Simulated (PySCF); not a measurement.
# How long does mPW1PW91 take for C9H12O3?

C9H12O3 (SMILES COC(=O)c1ccc(C(C)C)o1) has 24 atoms, and is taken here as neutral and with spin multiplicity 1. An NMR calculation at the mPW1PW91/6-31G* level (192 basis functions) took 63 s in PySCF, on 1 thread of an Arm Neoverse N1. Every run below took under five minutes.

Neighbour distances: C–O 1.20 to 1.43 Å, C–C 1.37 to 1.53 Å, C–H 1.08 to 1.10 Å. NMR calculation, computed with PySCF 2.14.0 (with in-house routines). Settings: 6-31G* (192 functions); density fitting. mPW1PW91 took 63 s on 1 thread of an Arm Neoverse N1. Result: mean C shielding 106.8 ppm, mean H shielding 29.37 ppm, HOMO–LUMO gap 5.71 eV.

The geometry is the same as above. Single point, run with PySCF 2.14.0 (with in-house routines). Settings: 6-31G* (192 functions); density fitting. PBE took 69 s on 1 thread of an Arm Neoverse N1. Result: energy −575.14384 hartree, HOMO–LUMO gap 3.84 eV, dipole 2.45 D.

Times are wall-clock times, each measured once on a shared host, where other jobs can slow it. Results belong to these settings; their convergence is not shown here.
